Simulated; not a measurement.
# The cost of calculations on GaSi2NH8O2

GaSi2NH8O2 has 14 atoms, and is taken here as neutral and with spin multiplicity 1. A run at the r²SCAN-D4/def2-SVP level (150 basis functions) took 5.1 s, on 2 threads of an Arm Neoverse V1. Every run below took under ten seconds.

Neighbour distances include: Ga–Si 2.77 Å, Ga–O 1.75 to 2.13 Å, Ga–N 1.91 Å, Si–O 1.62 to 1.71 Å. Single points, run with an electronic-structure code. Hardware for each run: 2 threads of an Arm Neoverse V1.
- r²SCAN-D4 (def2-SVP, 150 functions; no search from other starts): 5.1 s; energy −2713.23641 hartree, HOMO–LUMO gap 5.27 eV
- HF (STO-3G, 59 functions): 0.56 s; energy −2678.28603 hartree

No cost ratio is given, since the runs differ in settings.

The r²SCAN-D4/def2-SVP run was launched with `dft run input.yaml --threads 2 --pin off --max-ram 6090MiB --events-out events.jsonl --progress --plain --runs-dir runs`.

Times are wall-clock times, each measured once on a shared host, where other jobs can slow it. The times of the program are those of a development build of December 2026. Unless noted, its times include a search for a lower state from other starts. The results hold for the settings shown, and need not be converged.
